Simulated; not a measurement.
# Timings for C2H6FO: PBE and PBE0

C2H6FO has 10 atoms, and is taken here as neutral and with spin multiplicity 2. A geometry optimisation at the PBE0/def2-SVP level (86 basis functions) needed 6.0 s, on 2 threads of an Intel Xeon 6975P-C (Granite Rapids). Every run below took under a minute.

Neighbour distances at the start: C–F 1.32 Å, C–O 1.40 Å, O–H 0.97 Å, C–H 1.09 to 1.11 Å. No bond of normal length joins CH4O and CH2F, which come within 2.37 Å. Geometry optimisation, computed with an electronic-structure code. Settings: def2-SVP (86 functions); unrestricted. PBE0 took 6.0 s on 2 threads of an Intel Xeon 6975P-C (Granite Rapids). Result: energy −254.32134 hartree, dipole 2.17 D.

Neighbour distances at the start: C–F 1.34 Å, C–O 1.41 Å, O–H 0.97 Å, C–H 1.10 to 1.12 Å. No bond of normal length joins CH4O and CH2F, which come within 2.37 Å. Geometry optimisation, computed with an electronic-structure code. Settings: def2-SVP (86 functions); unrestricted. PBE-D4 took 13 s on 2 threads of an Arm Neoverse V2. Result: energy −254.30976 hartree, dipole 2.03 D.

The PBE0 run was launched with `dft run input.yaml --threads 2 --pin off --max-ram 3072MiB --backend cpu --events-out ev --progress --plain --runs-dir out`.

Each time is the wall time of a single run on a host shared with other jobs, which makes it rough. The program was a development build of December 2026, and later builds may differ in speed. Unless noted, its times include a search for a lower state from other starts. The results hold for the settings shown, and need not be converged.
